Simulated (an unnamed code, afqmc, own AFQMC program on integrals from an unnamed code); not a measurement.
# What PBE and CCSDT(Q) cost for CH3Ge

CH3Ge has 5 atoms, and is taken here as neutral and with spin multiplicity 2. A run at the CCSDT(Q)/cc-pVTZ level (115 basis functions) finished in 46 s in the unnamed code, on one NVIDIA H100 GPU and 2 threads of an AMD EPYC 7R13 (Zen 3).

Neighbour distances: Ge–C 1.88 Å, Ge–H 1.58 Å, C–H 1.09 Å. Single points, computed with the unnamed code. Settings: unrestricted.

| Method | Basis | Energy (hartree) | Correlation energy (hartree) | Wall time | Hardware | Notes |
| --- | --- | --- | --- | --- | --- | --- |
| PBE | cc-pVTZ (115 functions) | −2116.49167 | – | 2.3 s | 1 × NVIDIA H100 + 2 threads, AMD EPYC 7R13 (Zen 3) |  |
| r²SCAN | cc-pVTZ (115 functions) | −2116.82929 | – | 6.0 s | 1 thread, AMD EPYC 7R13 (Zen 3) |  |
| HF | cc-pVTZ (115 functions) | −2114.95418 | – | 3.3 s | 1 thread, AMD EPYC 7R13 (Zen 3) |  |
| B3LYP | cc-pVTZ (115 functions) | −2116.91791 | – | 2.5 s | 1 × NVIDIA H100 + 2 threads, AMD EPYC 7R13 (Zen 3) |  |
| BHLYP | cc-pVTZ (115 functions) | −2116.82031 | – | 4.0 s | 1 × NVIDIA H100 + 2 threads, AMD EPYC 7R13 (Zen 3) |  |
| ωB97M-V | cc-pVTZ (115 functions) | −2116.71934 | – | 12 s | 1 thread, AMD EPYC 7R13 (Zen 3) |  |
| B2PLYP | cc-pVTZ (115 functions) | −2116.40958 | – | 7.5 s | 1 × NVIDIA H100 + 2 threads, AMD EPYC 7R13 (Zen 3) | 15 frozen orbitals |
| RPA@PBE | cc-pVTZ (115 functions) | −2115.38709 | −0.48316 | 5.5 s | 1 × NVIDIA H100 + 2 threads, AMD EPYC 7R13 (Zen 3) | 15 frozen orbitals |
| CCSD(T) | cc-pVTZ (115 functions) | −2115.23841 | −0.28420 | 25 s | 1 × NVIDIA H100 + 2 threads, AMD EPYC 7R13 (Zen 3) | 15 frozen orbitals; also forces |
| CCSD(T) | def2-QZVPP (236 functions) | −2115.25773 | −0.29772 | 35 s | 1 × NVIDIA H100 + 1 thread, AMD EPYC 7R13 (Zen 3) | 15 frozen orbitals |
| CCSDT(Q) | cc-pVTZ (115 functions) | −2115.24178 | −0.28757 | 46 s | 1 × NVIDIA H100 + 2 threads, AMD EPYC 7R13 (Zen 3) | 15 frozen orbitals |

No ratio to PBE/cc-pVTZ is drawn for the higher levels, because of different hardware or settings or searches for a lower state. ⟨S²⟩ of the unrestricted determinant reaches 1.08, against 0.75 for a pure spin state. CCSDT(Q)/cc-pVTZ lies 3.37 millihartree below CCSD(T)/cc-pVTZ. The T1 diagnostic reaches 0.065, so coupled cluster is less dependable here than usual.

The geometry is the same as above. Single points, run with afqmc (an in-house AFQMC program). Settings: unrestricted; 11 correlated electrons; integrals made beforehand.

| Method | Basis | Energy (hartree) | Hardware | Notes |
| --- | --- | --- | --- | --- |
| AFQMC/HF | cc-pVDZ (56 functions) | −2115.11626 | 1 thread, Intel Xeon Platinum 8259CL (Cascade Lake) | phaseless, with the HF trial state; statistical error 2.21 millihartree |
| AFQMC/HF | cc-pVTZ (115 functions) | −2115.24233 | 1 × NVIDIA H100 + 2 threads, AMD EPYC 7R13 (Zen 3) | phaseless, with the HF trial state; statistical error 1.00 millihartree |

Another geometry was used too. Neighbour distances: Ge–C 1.90 Å, Ge–H 1.54 Å, C–H 1.12 to 1.13 Å. The geometry need not be a minimum. Single points, run with the unnamed code. Settings: cc-pVDZ (56 functions). Each one ran with 1 thread of an Arm Neoverse V2.

| Method | Energy (hartree) | Correlation energy (hartree) | Wall time | Notes |
| --- | --- | --- | --- | --- |
| PBE | −2116.40542 | – | 1.8 s | unrestricted |
| MP2 | −2115.05635 | −0.20025 | 2.6 s | 15 frozen orbitals; restricted open-shell; also forces |

No ratio is drawn from the two times, since the runs differ in settings.

The CCSDT(Q)/cc-pVTZ run was launched with `dft run in.yaml --threads 2 --pin off --events-out ev --progress --plain --max-ram 16896MiB --backend cuda --devices 0, --max-vram 18GiB`.

Each time is the wall time of a single run on a host shared with other jobs, which makes it rough. Other jobs may have used the GPU too. The times of the unnamed code are those of a development build of December 2026. Unless noted, its times include a search for a lower state from other starts. Results belong to these settings; their convergence is not shown here.
